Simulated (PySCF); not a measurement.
What RPA@PBE and G₀W₀@PBE0 cost for CH4AlBrO

The system is CH4AlBrO in a periodic box. A run at the G₀W₀@PBE0 level (8 atoms, 1×1×1 k mesh) took 98 s in PySCF, on 2 threads of an Intel Xeon at 2.7 GHz, building on an earlier run. Every run below took under five minutes.

Cell: 8 atoms, edges of 11.000, 14.000 and 13.000 Å, angles of 90°. Single points, computed with PySCF 2.14.0. Settings: Gaussian basis pob-tzvp-rev2 (all-electron); a 1×1×1 k mesh; no spin polarisation; integrals read from an earlier run. Hardware for each run: 2 threads of an Intel Xeon at 2.7 GHz.

Method     Gap (eV)  Correlation energy (eV/atom)  Wall time  Notes
RPA@PBE    –         −3.333                        93 s       16 frozen bands; time includes a second solve with a finite-size correction
G₀W₀@PBE0  13.29     –                             98 s       16 frozen bands

No cost ratio is given, because of a start from an earlier run. The 13.29 eV of G₀W₀@PBE0 is a quasiparticle gap; its starting point has 8.91 eV.

The G₀W₀@PBE0 run was launched with:
    OMP_NUM_THREADS=2 python -u run.py > log

Times are wall-clock times, each measured once on a host shared with other jobs, which makes it rough. Gaps lie between the cell's highest filled and lowest empty level on the k mesh. Results belong to these settings; their convergence is not shown here.
